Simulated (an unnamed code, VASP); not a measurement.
# ZrSeS at 2 levels of theory: results, times and hardware

The system is a crystal of composition ZrSeS. A relaxation of cell and atoms at the r²SCAN+rVV10 level (6 atoms, 6×6×4 k mesh) needed 26 min in VASP, with 1 MPI rank on an AMD EPYC (Zen 5).

Starting cell: 6 atoms, space group P6_3/mmc, edges of 4.484, 4.484 and 6.208 Å, angles of 90°, 90° and 120°, 18.02 Å³ per atom. Relaxation of cell and atoms, run with VASP 6.6.1. Settings: plane waves to 550 eV with PAW (S, Se, Zr_sv); a 6×6×4 k mesh; no spin polarisation. r²SCAN+rVV10 took 26 min with 1 MPI rank on an AMD EPYC (Zen 5). Result: relaxed volume 18.68 Å³/atom, no gap.

The time of r²SCAN+rVV10 includes a first relaxation with PBE, which took 3.4 min.

Starting cell: 6 atoms, space group P6_3/mmc, edges of 4.230, 4.230 and 9.799 Å, angles of 90°, 90° and 120°, 25.31 Å³ per atom. Relaxation of cell and atoms, computed with the unnamed code. Further output: fields on a grid. Settings: plane waves to 420 eV with PAW; a 6×6×2 k mesh; no spin polarisation; PBEsol. Result: relaxed volume 18.02 Å³/atom, no gap.

Each step of the r²SCAN+rVV10 run was launched with `mpirun -np 1 vasp_std > vasp.out`.

Each time is the wall time of a single run on a shared host, where other jobs can slow it. The unnamed code was a development build of December 2026. Results belong to these settings; their convergence is not shown here.
